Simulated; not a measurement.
# What r²SCAN and CCSD(T) cost for CH9ClOSi3

CH9ClOSi3 (SMILES [SiH3]O[SiH2]C[SiH2]Cl) has 15 atoms, and is taken here as neutral and with spin multiplicity 1. A run at the CCSD(T)/def2-SVP level (145 basis functions) needed 18 s, on 4 threads of an Arm Neoverse V2.

Neighbour distances include: Si–Cl 2.08 Å, Si–O 1.66 to 1.67 Å, Si–C 1.87 Å, Si–H 1.49 Å. Single points, run with an electronic-structure code. Each run used 4 threads of an Arm Neoverse V2.

| Method | Basis | Energy (hartree) | Correlation energy (hartree) | Wall time | Notes |
| --- | --- | --- | --- | --- | --- |
| MP2 | def2-TZVPP (356 functions) | −1445.50123 | −0.97021 | 7.8 s | 22 frozen orbitals |
| CCSD(T) | def2-SVP (145 functions) | −1444.76716 | −0.85280 | 18 s | 22 frozen orbitals |

No cost ratio is given, since the runs differ in settings.

Another geometry was used too. Neighbour distances include: Si–Cl 2.03 Å, Si–O 1.62 Å, Si–C 1.89 to 1.90 Å, Si–H 1.46 Å. Single point, computed with an electronic-structure code. Settings: def2-SVP (145 functions); no search from other starts. r²SCAN-D4 took 2.2 s on 4 threads of an Arm Neoverse V2. Result: energy −1446.87152 hartree.

The CCSD(T)/def2-SVP run was launched with `dft run input.yaml --threads 4 --pin off --max-ram 7830MiB --events-out events.jsonl --progress --plain --runs-dir runs`.

Times are wall-clock times, each measured once on a shared host, where other jobs can slow it. The program was a development build of December 2026, and later builds may differ in speed. Unless noted, its times include a search for a lower state from other starts. Results belong to these settings; their convergence is not shown here.
